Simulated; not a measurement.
# How long does r²SCAN take for GdAs?

The system is a crystal of composition GdAs. A relaxation of cell and atoms at the r²SCAN level (2 atoms, 16×16×16 k mesh) finished in 3.3 min, on 1 thread of an Arm Neoverse V2.

Starting cell: 2 atoms, space group Fm-3m, edges of 4.164 Å, angles of 60°, 25.53 Å³ per atom. Relaxations of cell and atoms, computed with an electronic-structure code. Further output: populations. Settings: a 16×16×16 k mesh; spin-polarised. Hardware for each run: 1 thread of an Arm Neoverse V2.
- PBE (plane waves to 420 eV with PAW): 79 s; relaxed volume 25.57 Å³/atom, no gap, net moment 6.99 μB
- r²SCAN (plane waves to 500 eV with PAW): 3.3 min; relaxed volume 25.49 Å³/atom, no gap, net moment 7.00 μB

No ratio is drawn from the two times, since the runs differ in settings.

The r²SCAN run was launched with `dft run input.yaml --threads 1 --pin off --max-ram 2560MiB --backend cpu --events-out ev --progress --plain --runs-dir out`.

Times are wall-clock times, each measured once on a shared host, where other jobs can slow it. The times of the program are those of a development build of December 2026. With spin, its times can include a search for a lower state. Some runs may not have reached the lowest state. Results belong to these settings; their convergence is not shown here.
